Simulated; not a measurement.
# How long does r²SCAN take for SnS2?

The system is a crystal of composition SnS2. A relaxation of cell and atoms at the r²SCAN level (9 atoms, 6×6×4 k mesh) needed 5.9 min, on 2 threads of an Intel Xeon at 2.5 GHz (Skylake/Cascade Lake). Every run below took under ten minutes.

Starting cell: 9 atoms, space group P6_422, edges of 6.369, 6.369 and 6.975 Å, angles of 90°, 90° and 120°, 27.23 Å³ per atom. Relaxation of cell and atoms, run with an electronic-structure code. Settings: plane waves to 500 eV with PAW; a 6×6×4 k mesh; no spin polarisation. r²SCAN took 5.9 min on 2 threads of an Intel Xeon at 2.5 GHz (Skylake/Cascade Lake). Result: relaxed volume 36.04 Å³/atom, gap 1.35 eV.

Starting cell: 9 atoms, space group P6_422, edges of 6.395, 6.395 and 6.997 Å, angles of 90°, 90° and 120°, 27.53 Å³ per atom. Relaxation of cell and atoms, computed with an electronic-structure code. Settings: plane waves to 420 eV with PAW; a 6×6×4 k mesh; no spin polarisation. PBEsol took 1.7 min on 2 threads of an Arm Neoverse V1. Result: relaxed volume 35.65 Å³/atom, gap 0.90 eV.

The r²SCAN run was launched with `dft run input.yaml --threads 2 --pin off --max-ram 5120MiB --backend cpu --events-out ev --progress --plain --runs-dir out`.

Each time is the wall time of a single run on a shared host, where other jobs can slow it. The times of the program are those of a development build of December 2026. Gaps are read on the k mesh, which can miss the band edges. The results hold for the settings shown, and need not be converged.
